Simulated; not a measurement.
# C6H7CuO3 at 4 levels of theory: results, times and hardware

C6H7CuO3 has 17 atoms, and is taken here with a charge of −1 and with spin multiplicity 2. A run at the PBE0-D4/def2-TZVP level (366 basis functions) finished in 70 s, on 4 threads of an Arm Neoverse V2. Every run below took under five minutes.

Neighbour distances include: Cu–O 1.93 Å, Cu–C 1.77 Å, C–O 1.15 to 1.27 Å, C–C 1.41 to 1.51 Å. Single points, computed with an electronic-structure code. Settings: def2-TZVP (366 functions); unrestricted; no search from other starts. Each run used 4 threads of an Arm Neoverse V2.
- PBE-D4 (started from an earlier run): 15 s; energy −2098.55364 hartree
- revPBE-D4 (started from an earlier run): 15 s; energy −2099.12620 hartree
- PBE0-D4: 70 s; energy −2098.53593 hartree

No ratio to PBE-D4 is drawn for PBE0-D4, since the runs differ in settings. The highest filled level lies above zero in at least one run, where the extra charge is then held only by the finite basis.

The starting geometry is the same as above. Geometry optimisation, run with an electronic-structure code. Settings: def2-SVP (192 functions); unrestricted; no search from other starts. r²SCAN-D4 took 54 s on 4 threads of an Arm Neoverse V2. Result: energy −2098.29097 hartree.

The highest filled level lies above zero in at least one run, where the extra charge is then held only by the finite basis.

The PBE0-D4/def2-TZVP run was launched with `dft run in.yaml --threads 4 --pin off --events-out ev --progress --plain --max-ram 6963MiB`.

Each time is the wall time of a single run on a host shared with other jobs, which makes it rough. The program was a development build of December 2026, and later builds may differ in speed. Results belong to these settings; their convergence is not shown here.
